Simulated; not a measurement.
# Timings for C7H6N2: PBE, PBE0 and more

C7H6N2 (SMILES c1ccc2[nH]cnc2c1) has 15 atoms, and is taken here as neutral and with spin multiplicity 1. A geometry optimisation at the PBE0-D4/def2-TZVP level (315 basis functions) needed 3.2 min, on 4 threads of an Intel Xeon at 2.5 GHz (Skylake/Cascade Lake).

Neighbour distances at the start: C–N 1.32 to 1.39 Å, C–C 1.40 to 1.43 Å, N–H 1.02 Å, C–H 1.10 Å. Geometry optimisations, computed with an electronic-structure code.

| Method | Basis | Energy (hartree) | Dipole (D) | Wall time | Hardware |
| --- | --- | --- | --- | --- | --- |
| PBE-D4 | def2-SVP (156 functions) | −379.15489 | 3.46 | 11 s | 4 threads, Arm Neoverse V2 |
| HF | 6-31G* (147 functions) | −377.47558 | 3.55 | 14 s | 4 threads, Arm Neoverse V2 |
| PBE0-D4 | def2-TZVP (315 functions) | −379.57944 | 3.53 | 3.2 min | 4 threads, Intel Xeon at 2.5 GHz (Skylake/Cascade Lake) |

No ratio to PBE-D4/def2-SVP is drawn for PBE0-D4/def2-TZVP, since the runs differ in hardware and settings.

The PBE0-D4/def2-TZVP run was launched with `dft run input.yaml --threads 4 --pin off --max-ram 10240MiB --backend cpu --events-out ev --progress --plain --runs-dir out`.

Each time is the wall time of a single run on a host shared with other jobs, which makes it rough. The times of the program are those of a development build of December 2026. Unless noted, its times include a search for a lower state from other starts. The results hold for the settings shown, and need not be converged.
